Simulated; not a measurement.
# The cost of calculations on C3H6FNO

C3H6FNO (SMILES CC1OC1(N)F) has 12 atoms, and is taken here as neutral and with spin multiplicity 1. A run at the CCSD(T)/def2-TZVPP level (270 basis functions) needed 5.1 min, on 4 threads of an Arm Neoverse V2.

Neighbour distances include: C–F 1.36 Å, C–O 1.37 to 1.46 Å, C–N 1.40 Å, C–C 1.46 to 1.49 Å. Single points, computed with an electronic-structure code. Each one ran with 4 threads of an Arm Neoverse V2.

| Method | Basis | Energy (hartree) | Correlation energy (hartree) | HOMO–LUMO gap (eV) | Dipole (D) | Wall time | Notes |
| --- | --- | --- | --- | --- | --- | --- | --- |
| LDA | def2-TZVPP (270 functions) | −345.16830 | – | 6.23 | – | 1.2 s |  |
| revPBE-D4 | def2-TZVPP (270 functions) | −347.78345 | – | 6.15 | – | 2.1 s |  |
| B97M-V | def2-TZVPP (270 functions) | −347.80059 | – | 6.80 | – | 8.5 s |  |
| r²SCAN-D4 | def2-TZVPP (270 functions) | −347.68965 | – | 7.29 | 3.31 | 5.0 s | also forces |
| HSE06-D4 | def2-TZVPP (270 functions) | −347.47709 | – | 7.66 | – | 3.2 s |  |
| PBE0-D4 | def2-TZVPP (270 functions) | −347.49449 | – | 8.44 | – | 3.0 s |  |
| ωB97X-V | def2-TZVPP (270 functions) | −347.75776 | – | 12.73 | – | 7.5 s |  |
| PBE-QIDH | def2-TZVPP (270 functions) | −347.43849 | – | – | – | 6.0 s | 6 frozen orbitals |
| MP2 | def2-QZVPP (522 functions) | −347.25422 | −1.28274 | – | – | 28 s | 6 frozen orbitals |
| RPA@PBE | def2-TZVPP (270 functions) | −347.75223 | −1.86302 | – | – | 6.0 s | 6 frozen orbitals |
| CCSD(T) | def2-TZVPP (270 functions) | −347.22337 | −1.26759 | – | – | 5.1 min | 6 frozen orbitals |

With matching settings and hardware, PBE-QIDH/def2-TZVPP took about 4.8 times as long as LDA/def2-TZVPP, RPA@PBE/def2-TZVPP about 4.8 times and CCSD(T)/def2-TZVPP about 240 times. No ratio to LDA/def2-TZVPP is drawn for r²SCAN-D4/def2-TZVPP or MP2/def2-QZVPP, since the runs differ in settings.

The CCSD(T)/def2-TZVPP run was launched with `dft run in.yaml --threads 4 --pin off --events-out ev --progress --plain --max-ram 10444MiB`.

Each time is the wall time of a single run on a host shared with other jobs, which makes it rough. The program was a development build of December 2026, and later builds may differ in speed. Unless noted, its times include a search for a lower state from other starts. The results hold for the settings shown, and need not be converged.
